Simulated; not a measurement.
# How long does MP2 take for Na3Cl3?

Na3Cl3 has 6 atoms, and is taken here with a charge of +1 and with spin multiplicity 2. A run at the MP2/def2-TZVP level (207 basis functions) finished in 19 s, on 4 threads of an Intel Xeon at 2.5 GHz, building on an earlier run.

Neighbour distances: Na–Cl 2.47 to 3.03 Å, Na–Na 3.52 Å. Single points, computed with an electronic-structure code. Settings: def2-TZVP (207 functions); unrestricted; no search from other starts; started from an earlier run. Each one ran with 4 threads of an Intel Xeon at 2.5 GHz.

| Method | Energy (hartree) | Correlation energy (hartree) | Wall time | Notes |
| --- | --- | --- | --- | --- |
| LDA | −1860.54097 | – | 11 s |  |
| BLYP-D4 | −1867.55697 | – | 18 s |  |
| r²SCAN-D4 | −1867.37596 | – | 25 s |  |
| PBE0-D4 | −1866.79048 | – | 23 s |  |
| MP2 | −1865.21736 | −1.06841 | 19 s | 18 frozen orbitals |

No ratio to LDA is drawn for r²SCAN-D4, PBE0-D4 or MP2, because of a start from an earlier run.

The MP2 run was launched with `dft run in.yaml --threads 4 --pin off --events-out ev --progress --plain --max-ram 4787MiB`.

Each time is the wall time of a single run on a shared host, where other jobs can slow it. The program was a development build of December 2026, and later builds may differ in speed. Results belong to these settings; their convergence is not shown here.
